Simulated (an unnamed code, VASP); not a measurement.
Sc2RhAs3: PBEsol and r²SCAN

The system is a crystal of composition Sc2RhAs3. A relaxation of cell and atoms at the r²SCAN+rVV10 level (6 atoms, 12×12×4 k mesh) needed 2.1 min in the unnamed code, on 2 threads of an Arm Neoverse V2.

Starting cell: 6 atoms, space group P-3m1, edges of 3.873, 3.873 and 8.324 Å, angles of 90°, 90° and 120°, 18.02 Å³ per atom. Relaxation of cell and atoms, computed with the unnamed code. Settings: plane waves to 500 eV with PAW; a 12×12×4 k mesh; no spin polarisation. r²SCAN+rVV10 took 2.1 min on 2 threads of an Arm Neoverse V2. Result: relaxed volume 18.41 Å³/atom, no gap.

The cell is the same as at the start above. Single point with forces and stress, run with VASP 6.6.1. Settings: plane waves to 500 eV with PAW (As, Rh_pv, Sc_sv); a 6×6×4 k mesh; no spin polarisation; PBEsol. Result: no gap, pressure 0.4 GPa.

The r²SCAN+rVV10 run was launched with:
    dft run input.yaml --threads 2 --pin off --max-ram 2211MiB --backend cpu --events-out ev --progress --plain --runs-dir out

Each time is the wall time of a single run on a host shared with other jobs, which makes it rough. The times of the unnamed code are those of a development build of December 2026. Results belong to these settings; their convergence is not shown here.
